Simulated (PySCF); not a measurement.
# The cost of calculations on C4H8Ge

C4H8Ge (SMILES C1=C[CH2][GeH2][CH2]1) has 13 atoms, and is taken here as neutral and with spin multiplicity 1. An NMR calculation at the PBE0/6-311G** level (164 basis functions) finished in 17 s in PySCF, on 1 thread of an Arm Neoverse V2. Every run below took under a minute.

Neighbour distances: Ge–C 1.98 Å, C–C 1.32 to 1.50 Å, Ge–H 1.51 Å, C–H 1.08 to 1.09 Å. NMR calculations with field gradients, run with PySCF 2.14.0 (with in-house routines). Settings: density fitting. Each run used 1 thread of an Arm Neoverse V2.
- LDA (6-31G*, 104 functions): 12 s; mean C shielding 119.2 ppm, mean H shielding 28.13 ppm, HOMO–LUMO gap 5.65 eV
- PBE0 (6-311G**, 164 functions): 17 s; mean C shielding 112.1 ppm, mean H shielding 28.40 ppm, HOMO–LUMO gap 7.84 eV

No cost ratio is given, since the runs differ in settings.

Times are wall-clock times, each measured once on a shared host, where other jobs can slow it. Results belong to these settings; their convergence is not shown here.
